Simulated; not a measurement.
# Timings for MnS4: PBE, RPA@PBE and more

MnS4 has 5 atoms, and is taken here with a charge of −1 and with spin multiplicity 1. A run at the RPA@PBE/def2-TZVPD level (232 basis functions) needed 8.0 s, on 4 threads of an Arm Neoverse V1, building on an earlier run. Every run below took under five minutes.

Neighbour distances: Mn–S 2.03 Å. Single points, computed with an electronic-structure code. Settings: no search from other starts. Hardware for each run: 4 threads of an Arm Neoverse V1.

| Method | Basis | Energy (hartree) | Correlation energy (hartree) | HOMO–LUMO gap (eV) | Wall time | Notes |
| --- | --- | --- | --- | --- | --- | --- |
| BLYP-D4 | def2-TZVPD (232 functions) | −2744.12014 | – | 0.84 | 4.2 s | started from an earlier run |
| PBE-D4 | def2-TZVPD (232 functions) | −2743.14542 | – | 0.86 | 3.5 s | started from an earlier run |
| r²SCAN-D4 | def2-TZVPD (232 functions) | −2743.87821 | – | 0.95 | 9.0 s | started from an earlier run |
| HF | 6-31G (79 functions) | −2739.31136 | – | 7.86 | 0.85 s |  |
| BHLYP-D4 | def2-TZVPD (232 functions) | −2743.74759 | – | 4.07 | 9.0 s | started from an earlier run |
| HSE06-D4 | def2-TZVPD (232 functions) | −2743.11408 | – | 1.60 | 7.5 s | started from an earlier run |
| ωB97M-V | def2-TZVPD (232 functions) | −2743.72015 | – | 6.00 | 63 s | started from an earlier run |
| B2PLYP | def2-TZVPD (232 functions) | −2743.40904 | – | – | 10 s | 25 frozen orbitals; started from an earlier run |
| MP2 | def2-TZVPD (232 functions) | −2741.25592 | −1.61892 | – | 51 s | 25 frozen orbitals; started from an earlier run |
| RPA@PBE | def2-TZVPD (232 functions) | −2741.74555 | −2.24501 | – | 8.0 s | 25 frozen orbitals; started from an earlier run |

No ratio to PBE-D4/def2-TZVPD is drawn for the higher levels, because of a start from an earlier run.

The RPA@PBE/def2-TZVPD run was launched with `dft run in.yaml --threads 4 --pin off --events-out ev --progress --plain --max-ram 3916MiB`.

Each time is the wall time of a single run on a shared host, where other jobs can slow it. The program was a development build of December 2026, and later builds may differ in speed. The results hold for the settings shown, and need not be converged.
